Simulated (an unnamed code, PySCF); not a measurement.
Timings for CH6AlNSi: MP2

CH6AlNSi has 10 atoms, and is taken here with a charge of +1 and with spin multiplicity 2. A run at the MP2/cc-pVDZ level (94 basis functions) finished in 4.2 s in PySCF, on 1 thread of an Arm Neoverse V1.

Neighbour distances include: Al–N 1.75 Å, Si–C 1.90 Å, C–N 1.25 Å, Si–H 1.48 to 1.49 Å. Single point, run with PySCF 2.14.0. Settings: cc-pVDZ (94 functions); unrestricted. MP2 (12 frozen orbitals) took 4.2 s on 1 thread of an Arm Neoverse V1. Result: energy −626.79049 hartree, correlation energy −0.41038 hartree.

Another geometry was used too. Neighbour distances include: Al–N 1.82 Å, Si–C 1.85 Å, C–N 1.30 Å, Si–H 1.28 to 1.69 Å. The geometry need not be a minimum. Single point with forces, run with the unnamed code. Settings: cc-pVDZ (94 functions); unrestricted HSE06. Result: energy −627.60147 hartree.

The MP2 run was launched with:
    OMP_NUM_THREADS=1 python job.py

Times are wall-clock times, each measured once on a shared host, where other jobs can slow it. The results hold for the settings shown, and need not be converged.
